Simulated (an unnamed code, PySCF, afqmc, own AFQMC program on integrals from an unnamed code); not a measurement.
# Timings for SiI3F: PBE, CCSD(T) and more

SiI3F (SMILES F[Si](I)(I)I) has 5 atoms, and is taken here as neutral and with spin multiplicity 1. A run at the CCSD(T)/def2-TZVPP level (223 basis functions) needed 8.6 min in the unnamed code, on 4 threads of an Arm Neoverse V1.

Neighbour distances: Si–I 2.41 Å, Si–F 1.59 Å. Single points, run with the unnamed code. Settings: core potential. Hardware for each run: 4 threads of an Arm Neoverse V1.

| Method | Basis | Energy (hartree) | Correlation energy (hartree) | HOMO–LUMO gap (eV) | Dipole (D) | Wall time | Notes |
| --- | --- | --- | --- | --- | --- | --- | --- |
| LDA | def2-TZVPP (223 functions) | −1279.69337 | – | 3.64 | – | 2.0 s |  |
| BLYP-D4 | def2-TZVPP (223 functions) | −1282.55189 | – | 3.62 | – | 2.8 s |  |
| B97M-V | def2-TZVPP (223 functions) | −1282.55132 | – | 4.33 | – | 14 s |  |
| r²SCAN-D4 | def2-TZVPP (223 functions) | −1282.99814 | – | 4.22 | 0.85 | 7.5 s | also forces |
| CAM-B3LYP-D4 | def2-TZVPP (223 functions) | −1282.70887 | – | 7.79 | – | 6.0 s |  |
| HSE06-D4 | def2-TZVPP (223 functions) | −1282.53078 | – | 4.85 | – | 6.0 s |  |
| PBE0-D4 | def2-TZVPP (223 functions) | −1282.54562 | – | 5.60 | – | 4.9 s |  |
| PBE-QIDH | def2-TZVPP (223 functions) | −1281.98540 | – | – | – | 10 s | 18 frozen orbitals |
| MP2 | def2-QZVPP (373 functions) | −1281.01855 | −2.39949 | – | – | 21 s | 18 frozen orbitals |
| RPA@PBE | def2-TZVPP (223 functions) | −1280.91198 | −2.37206 | – | – | 9.5 s | 18 frozen orbitals |
| CCSD(T) | def2-TZVPP (223 functions) | −1280.40490 | −1.80334 | – | – | 8.6 min | 18 frozen orbitals |

At the same numerical settings on the same kind of machine, PBE-QIDH/def2-TZVPP took about 4.9 times as long as LDA/def2-TZVPP, RPA@PBE/def2-TZVPP about 4.7 times and CCSD(T)/def2-TZVPP about 250 times. No ratio to LDA/def2-TZVPP is drawn for r²SCAN-D4/def2-TZVPP or MP2/def2-QZVPP, since the runs differ in settings.

Another geometry was used too. Neighbour distances: Si–I 2.42 Å, Si–F 1.61 Å. Single points, computed with the unnamed code. Settings: core potential. Each one ran with one NVIDIA H100 GPU and 1 thread of an AMD EPYC 7R13 (Zen 3).

| Method | Basis | Energy (hartree) | Correlation energy (hartree) | Wall time | Notes |
| --- | --- | --- | --- | --- | --- |
| PBE | def2-TZVP (218 functions) | −1282.43277 | – | 7.0 s | unrestricted |
| r²SCAN | def2-TZVP (218 functions) | −1282.99534 | – | 8.0 s | unrestricted |
| PBE0 | def2-TZVP (218 functions) | −1282.53492 | – | 4.6 s | unrestricted |
| B2PLYP | def2-TZVP (218 functions) | −1281.71138 | – | 7.5 s | 33 frozen orbitals; unrestricted |
| CCSD(T) | def2-TZVPP (223 functions) | −1279.44354 | −0.84334 | 4.5 s | 33 frozen orbitals |

No ratio to PBE/def2-TZVP is drawn for the higher levels, because of different settings or searches for a lower state.

The geometry is the same as just above. Single point, run with afqmc (an in-house AFQMC program). Settings: def2-SVP (110 functions); 32 correlated electrons; integrals made beforehand. AFQMC/CISD (phaseless, with the CISD trial state; statistical error 0.33 millihartree) on one NVIDIA H100 GPU and 2 threads of an AMD EPYC 7R13 (Zen 3). Result: energy −1278.93774 hartree.

Neighbour distances: Si–I 2.41 Å, Si–F 1.59 Å. Single points, computed with PySCF 2.14.0. Settings: density fitting; core potential. Each one ran with 2 threads of an AMD EPYC 7R32 (Zen 2).

| Method | Basis | Energy (hartree) | Correlation energy (hartree) | HOMO–LUMO gap (eV) | Dipole (D) | Notes |
| --- | --- | --- | --- | --- | --- | --- |
| PBE-D4 | def2-TZVPP (223 functions) | −1282.44387 | – | 3.72 | 0.86 |  |
| r²SCAN-D4 | def2-TZVPP (223 functions) | −1282.99814 | – | 4.22 | 0.85 |  |
| ωB97M-V | def2-TZVPP (223 functions) | −1282.62262 | – | 9.49 | 0.86 |  |
| PBE-QIDH | def2-TZVPP (223 functions) | −1281.98531 | – | – | – | 18 frozen orbitals |
| MP2 | def2-TZVPP (223 functions) | −1280.45133 | −1.84990 | – | – | 18 frozen orbitals |
| CCSD(T) | def2-SVP (110 functions) | −1278.99339 | −0.66598 | – | – | 18 frozen orbitals |

The CCSD(T)/def2-TZVPP (CPU) run was launched with `dft run in.yaml --threads 4 --pin off --events-out ev --progress --plain --max-ram 11315MiB`.

Each time is the wall time of a single run on a host shared with other jobs, which makes it rough. Other jobs may have used the GPU too. The times of the unnamed code are those of a development build of December 2026. Unless noted, its times include a search for a lower state from other starts. Results belong to these settings; their convergence is not shown here.
